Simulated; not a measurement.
# Timings for ZrFe: PBE and r²SCAN

The system is a crystal of composition ZrFe. A run at the r²SCAN level (2 atoms, 10×10×10 k mesh) needed 13 s, on 2 threads of an Intel Xeon Platinum 8259CL (Cascade Lake). Every run below took under five minutes.

Cell: 2 atoms, space group Pm-3m, edges of 3.171 Å, angles of 90°, 15.95 Å³ per atom. Single points with forces, stress and populations, run with an electronic-structure code. Settings: spin-polarised. Hardware for each run: 2 threads of an Intel Xeon Platinum 8259CL (Cascade Lake).

| Method | Basis | k mesh | Gap (eV) | Pressure (GPa) | Net moment (μB) | Wall time |
| --- | --- | --- | --- | --- | --- | --- |
| PBE | PAW, 420 eV | 6×6×6 | none | −0.1 | 0.25 | 2.4 s |
| r²SCAN | PAW, 500 eV | 10×10×10 | none | 4.1 | 0.66 | 13 s |

No ratio is drawn from the two times, since the runs differ in settings.

Starting cell: 2 atoms, space group Pm-3m, edges of 3.219 Å, angles of 90°, 16.68 Å³ per atom. Relaxation of cell and atoms, run with an electronic-structure code. Further output: populations. Settings: plane waves to 500 eV with PAW; a 14×14×14 k mesh; spin-polarised. r²SCAN took 84 s on 1 thread of an Arm Neoverse V2. Result: relaxed volume 16.71 Å³/atom, no gap, net moment 0.91 μB.

The r²SCAN (single point) run was launched with `dft run input.yaml --threads 2 --pin off --max-ram 2662MiB --backend cpu --events-out ev --progress --plain --runs-dir out`.

Each time is the wall time of a single run on a host shared with other jobs, which makes it rough. The times of the program are those of a development build of December 2026. With spin, its times can include a search for a lower state. Some runs may not have reached the lowest state. Results belong to these settings; their convergence is not shown here.
